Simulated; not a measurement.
# What PBE and RPA@PBE cost for Ag2S

Ag2S has 3 atoms, and is taken here as neutral and with spin multiplicity 5, which need not be its ground state. A run at the RPA@PBE/def2-TZVP level (117 basis functions) took 2.4 s, on 4 threads of an Arm Neoverse V2, building on an earlier run. Every run below took under ten seconds.

Neighbour distances: Ag–Ag 2.80 Å, Ag–S 2.53 Å. Single points, run with an electronic-structure code. Settings: unrestricted; no search from other starts. Each one ran with 4 threads of an Arm Neoverse V2.

| Method | Basis | Energy (hartree) | Correlation energy (hartree) | Wall time | Notes |
| --- | --- | --- | --- | --- | --- |
| PBE-D4 | def2-TZVP (117 functions) | −691.94436 | – | 1.4 s | core potential; started from an earlier run |
| revPBE-D4 | def2-TZVP (117 functions) | −692.13804 | – | 1.4 s | core potential; started from an earlier run |
| r²SCAN-D4 | def2-TZVP (117 functions) | −692.15694 | – | 3.7 s | core potential; started from an earlier run |
| HF | STO-3G (63 functions) | −10686.38747 | – | 3.8 s |  |
| B3LYP-D4 | def2-TZVP (117 functions) | −692.20221 | – | 2.0 s | core potential; started from an earlier run |
| CAM-B3LYP-D4 | def2-TZVP (117 functions) | −692.00800 | – | 4.4 s | core potential; started from an earlier run |
| HSE06-D4 | def2-TZVP (117 functions) | −691.91248 | – | 2.1 s | core potential; started from an earlier run |
| RPA@PBE | def2-TZVP (117 functions) | −691.12273 | −1.54029 | 2.4 s | 5 frozen orbitals; core potential; started from an earlier run |

No ratio to PBE-D4/def2-TZVP is drawn for the higher levels, because of a start from an earlier run.

The RPA@PBE/def2-TZVP run was launched with `dft run in.yaml --threads 4 --pin off --events-out ev --progress --plain --max-ram 3916MiB`.

Times are wall-clock times, each measured once on a host shared with other jobs, which makes it rough. The times of the program are those of a development build of December 2026. The results hold for the settings shown, and need not be converged.
